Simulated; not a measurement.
# What PBE and r²SCAN cost for Co4GeSi6

The system is a supercell of composition Co4GeSi6. A run at the r²SCAN level (11 atoms, 3×3×3 k mesh) finished in 8.5 s, on 8 threads of an Arm Neoverse V2. Every run below took under a minute.

Cell: 11 atoms, edges of 5.360 Å, angles of 90°, 14.00 Å³ per atom. Single points with forces, computed with an electronic-structure code. Settings: no spin polarisation. Each run used 8 threads of an Arm Neoverse V2.
- PBE (plane waves to 420 eV with PAW (an earlier set); 6×6×6 mesh): 20 s; no gap, largest force 0.016 eV/Å
- r²SCAN (plane waves to 500 eV with PAW (an earlier set); 3×3×3 mesh): 8.5 s; no gap, largest force 0.047 eV/Å

No cost ratio is given, since the runs differ in settings.

The r²SCAN run was launched with `dft run input.yaml --threads 8 --pin off --max-ram 19783MiB --backend cpu --events-out ev --progress --plain --runs-dir out`.

Each time is the wall time of a single run on a shared host, where other jobs can slow it. The program was a development build of December 2026, and later builds may differ in speed. The results hold for the settings shown, and need not be converged.
